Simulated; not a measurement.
# The cost of calculations on C2H6O3W

C2H6O3W (SMILES C[O][W]([CH3])(=[O])=[O]) has 12 atoms, and is taken here as neutral and with spin multiplicity 3, which need not be its ground state. A run at the PBE0/def2-SVPD level (192 basis functions) took 59 s, on 2 threads of an Arm Neoverse V1. Every run below took under five minutes.

Neighbour distances: W–O 1.71 to 1.86 Å, W–C 2.11 Å, C–O 1.40 Å, C–H 1.10 Å. Single point, computed with an electronic-structure code. Settings: def2-SVPD (192 functions); unrestricted; core potential. PBE0 took 59 s on 2 threads of an Arm Neoverse V1. Result: energy −371.99524 hartree.

Another geometry was used too. Neighbour distances: W–O 1.69 to 1.82 Å, W–C 2.21 Å, C–O 1.40 Å, C–H 1.10 Å. Single point, computed with an electronic-structure code. Settings: def2-SVP (132 functions); unrestricted; no search from other starts; core potential. r²SCAN-D4 took 23 s on 2 threads of an Arm Neoverse V1. Result: energy −372.20102 hartree.

The PBE0/def2-SVPD run was launched with `dft run input.yaml --threads 2 --pin off --max-ram 6090MiB --events-out events.jsonl --progress --plain --runs-dir runs`.

Times are wall-clock times, each measured once on a shared host, where other jobs can slow it. The program was a development build of December 2026, and later builds may differ in speed. Unless noted, its times include a search for a lower state from other starts. Results belong to these settings; their convergence is not shown here.
